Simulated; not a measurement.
# C2H6N2Si3 at 3 levels of theory: results, times and hardware

C2H6N2Si3 (SMILES N#C[SiH2][SiH2][SiH2]C#N) has 13 atoms, and is taken here as neutral and with spin multiplicity 1. A run at the CCSD(T)/def2-SVP level (140 basis functions) took 29 s, on 2 threads of an Intel Xeon Platinum 8259CL (Cascade Lake). Every run below took under a minute.

Neighbour distances: Si–Si 2.36 Å, Si–C 1.86 Å, C–N 1.17 Å, Si–H 1.50 Å. Single points, computed with an electronic-structure code. Hardware for each run: 2 threads of an Intel Xeon Platinum 8259CL (Cascade Lake).

| Method | Basis | Energy (hartree) | Correlation energy (hartree) | Wall time | Notes |
| --- | --- | --- | --- | --- | --- |
| MP2 | def2-TZVPP (334 functions) | −1056.06311 | −1.03835 | 20 s | 19 frozen orbitals |
| CCSD(T) | def2-SVP (140 functions) | −1055.44641 | −0.94872 | 29 s | 19 frozen orbitals |

No ratio is drawn from the two times, since the runs differ in settings.

Another geometry was used too. Neighbour distances: Si–Si 2.32 to 2.33 Å, Si–C 1.87 Å, C–N 1.15 Å, Si–H 1.46 to 1.47 Å. Single point, run with an electronic-structure code. Settings: def2-SVP (140 functions); no search from other starts. r²SCAN-D4 took 2.6 s on 2 threads of an Intel Xeon Platinum 8259CL (Cascade Lake). Result: energy −1057.16762 hartree, HOMO–LUMO gap 6.03 eV.

The CCSD(T)/def2-SVP run was launched with `dft run input.yaml --threads 2 --pin off --max-ram 5220MiB --events-out events.jsonl --progress --plain --runs-dir runs`.

Each time is the wall time of a single run on a host shared with other jobs, which makes it rough. The program was a development build of December 2026, and later builds may differ in speed. Unless noted, its times include a search for a lower state from other starts. The results hold for the settings shown, and need not be converged.
